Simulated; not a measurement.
GaSiNHO at 4 levels of theory: results, times and hardware

GaSiNHO (SMILES [NH]1[Si]2[O][Ga]12) has 5 atoms, and is taken here as neutral and with spin multiplicity 2. A run at the CCSD(T)/def2-SVP level (83 basis functions) took 13 s, on 1 thread of an Intel Xeon 6975P-C (Granite Rapids). Every run below took under a minute.

Neighbour distances include: Ga–Si 2.62 Å, Ga–O 1.91 Å, Ga–N 1.94 Å, Si–O 1.66 Å. Single points, computed with an electronic-structure code. Settings: unrestricted. Hardware for each run: 1 thread of an Intel Xeon 6975P-C (Granite Rapids).

Method   Basis                       Energy (hartree)  Correlation energy (hartree)  Dipole (D)  Wall time  Notes
PBE0     def2-TZVPD (183 functions)  −2344.52565       –                             2.34        9.0 s      also forces
MP2      def2-TZVPP (166 functions)  −2342.93446       −0.74276                      –           16 s       16 frozen orbitals
CCSD(T)  def2-SVP (83 functions)     −2342.32171       −0.65310                      –           13 s       16 frozen orbitals

No ratio to PBE0/def2-TZVPD is drawn for MP2/def2-TZVPP or CCSD(T)/def2-SVP, since the runs differ in settings.

Another geometry was used too. Neighbour distances include: Ga–Si 2.72 Å, Ga–O 2.06 Å, Ga–N 2.28 Å, Si–O 1.57 Å. Single point, run with an electronic-structure code. Settings: def2-SVP (83 functions); unrestricted; no search from other starts. r²SCAN-D4 took 2.4 s on 1 thread of an Intel Xeon 6975P-C (Granite Rapids). Result: energy −2344.41923 hartree.

The CCSD(T)/def2-SVP run was launched with:
    dft run input.yaml --threads 1 --pin off --max-ram 2610MiB --events-out events.jsonl --progress --plain --runs-dir runs

Times are wall-clock times, each measured once on a host shared with other jobs, which makes it rough. The times of the program are those of a development build of December 2026. Unless noted, its times include a search for a lower state from other starts. The results hold for the settings shown, and need not be converged.
